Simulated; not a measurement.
# CH5FN2Si at 11 levels of theory: results, times and hardware

CH5FN2Si (SMILES NC1(F)N[SiH2]1) has 10 atoms, and is taken here as neutral and with spin multiplicity 1. A run at the CCSD(T)/def2-TZVPP level (236 basis functions) took 74 s, on 4 threads of an Intel Xeon Platinum 8259CL (Cascade Lake). Every run below took under five minutes.

Neighbour distances include: Si–N 1.72 Å, Si–C 1.85 Å, C–F 1.39 Å, C–N 1.41 to 1.43 Å. Single points, computed with an electronic-structure code. Hardware for each run: 4 threads of an Intel Xeon Platinum 8259CL (Cascade Lake).

| Method | Basis | Energy (hartree) | Correlation energy (hartree) | HOMO–LUMO gap (eV) | Dipole (D) | Wall time | Notes |
| --- | --- | --- | --- | --- | --- | --- | --- |
| LDA | def2-TZVPP (236 functions) | −536.99214 | – | 4.66 | – | 1.1 s |  |
| BLYP-D4 | def2-TZVPP (236 functions) | −539.99015 | – | 4.63 | – | 1.8 s |  |
| B97M-V | def2-TZVPP (236 functions) | −539.90725 | – | 5.14 | – | 6.0 s |  |
| r²SCAN-D4 | def2-TZVPP (236 functions) | −539.88823 | – | 5.21 | 1.87 | 3.6 s | also forces |
| HSE06-D4 | def2-TZVPP (236 functions) | −539.63529 | – | 6.02 | – | 2.9 s |  |
| LC-ωPBE | def2-TZVPP (236 functions) | −539.80010 | – | 11.62 | – | 2.3 s |  |
| PBE0-D4 | def2-TZVPP (236 functions) | −539.65398 | – | 6.79 | – | 2.7 s |  |
| PBE-QIDH | def2-TZVPP (236 functions) | −539.52623 | – | – | – | 4.6 s | 9 frozen orbitals |
| MP2 | def2-QZVPP (448 functions) | −539.16883 | −1.02565 | – | – | 18 s | 9 frozen orbitals |
| RPA@PBE | def2-TZVPP (236 functions) | −539.57199 | −1.51294 | – | – | 3.9 s | 9 frozen orbitals |
| CCSD(T) | def2-TZVPP (236 functions) | −539.14104 | −1.01846 | – | – | 74 s | 9 frozen orbitals |

With matching settings and hardware, PBE-QIDH/def2-TZVPP took about 4.1 times as long as LDA/def2-TZVPP, RPA@PBE/def2-TZVPP about 3.5 times and CCSD(T)/def2-TZVPP about 67 times. No ratio to LDA/def2-TZVPP is drawn for r²SCAN-D4/def2-TZVPP or MP2/def2-QZVPP, since the runs differ in settings.

The CCSD(T)/def2-TZVPP run was launched with `dft run in.yaml --threads 4 --pin off --events-out ev --progress --plain --max-ram 10444MiB`.

Times are wall-clock times, each measured once on a shared host, where other jobs can slow it. The times of the program are those of a development build of December 2026. Unless noted, its times include a search for a lower state from other starts. The results hold for the settings shown, and need not be converged.
